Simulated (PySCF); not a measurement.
# The cost of calculations on C6H10O2

C6H10O2 (SMILES CC(=O)OC1CCC1) has 18 atoms, and is taken here as neutral and with spin multiplicity 1. An NMR calculation at the PBE0/pcSseg-1 level (186 basis functions) took 32 s in PySCF, on 1 thread of an Arm Neoverse V1. Every run below took under a minute.

Neighbour distances: C–O 1.20 to 1.42 Å, C–C 1.51 to 1.54 Å, C–H 1.09 Å. NMR calculations, run with PySCF 2.14.0 (with in-house routines). Settings: density fitting. Each run used 1 thread of an Arm Neoverse V1.

| Method | Basis | Mean C shielding (ppm) | Mean H shielding (ppm) | HOMO–LUMO gap (eV) | Wall time | Notes |
| --- | --- | --- | --- | --- | --- | --- |
| HSE06 | 6-31G* (132 functions) | 143.2 | 29.96 | 7.60 | 34 s |  |
| PBE0 | pcSseg-1 (186 functions) | 130.4 | 29.23 | 8.39 | 32 s | also field gradients |

No ratio is drawn from the two times, since the runs differ in settings.

Times are wall-clock times, each measured once on a host shared with other jobs, which makes it rough. The results hold for the settings shown, and need not be converged.
